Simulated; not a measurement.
CHF2 at 8 levels of theory: results, times and hardware

CHF2 has 4 atoms, and is taken here with a charge of +1 and with spin multiplicity 3, which need not be its ground state. A run at the CCSD(T)/def2-QZVPP level (198 basis functions) took 46 s, on 2 threads of an Intel Xeon Platinum 8375C (Ice Lake). Every run below took under a minute.

Neighbour distances: C–F 1.26 Å. No bond of normal length joins CF2 and H, which come within 1.39 Å. Single points, run with an electronic-structure code. Settings: unrestricted. Each run used 2 threads of an Intel Xeon Platinum 8375C (Ice Lake).

Method     Basis                       Energy (hartree)  Correlation energy (hartree)  Wall time  Notes
LDA        def2-TZVPP                  −236.28514        –                             0.49 s
PBE-D4     def2-TZVPP                  −237.68285        –                             0.93 s
r²SCAN-D4  def2-TZVPP                  −237.81234        –                             1.5 s
B3LYP-D4   def2-TZVPP                  −237.90408        –                             1.1 s
PBE0-D4    def2-SVP (47 functions)     −237.38309        –                             0.67 s
ωB97M-V    def2-TZVPP                  −237.83281        –                             2.8 s
B2PLYP     def2-TZVPP                  −237.76109        –                             1.6 s      3 frozen orbitals
CCSD(T)    def2-TZVPP                  −237.51092        −0.63884                      7.0 s      3 frozen orbitals
CCSD(T)    def2-QZVPP (198 functions)  −237.57450        −0.69151                      46 s       3 frozen orbitals

No ratio to PBE-D4/def2-TZVPP is drawn for the higher levels, because of different settings or searches for a lower state.

The CCSD(T)/def2-QZVPP run was launched with:
    dft run input.yaml --threads 2 --pin off --max-ram 5120MiB --backend cpu --events-out ev --progress --plain --runs-dir out

Each time is the wall time of a single run on a shared host, where other jobs can slow it. The program was a development build of December 2026, and later builds may differ in speed. Unless noted, its times include a search for a lower state from other starts. Results belong to these settings; their convergence is not shown here.
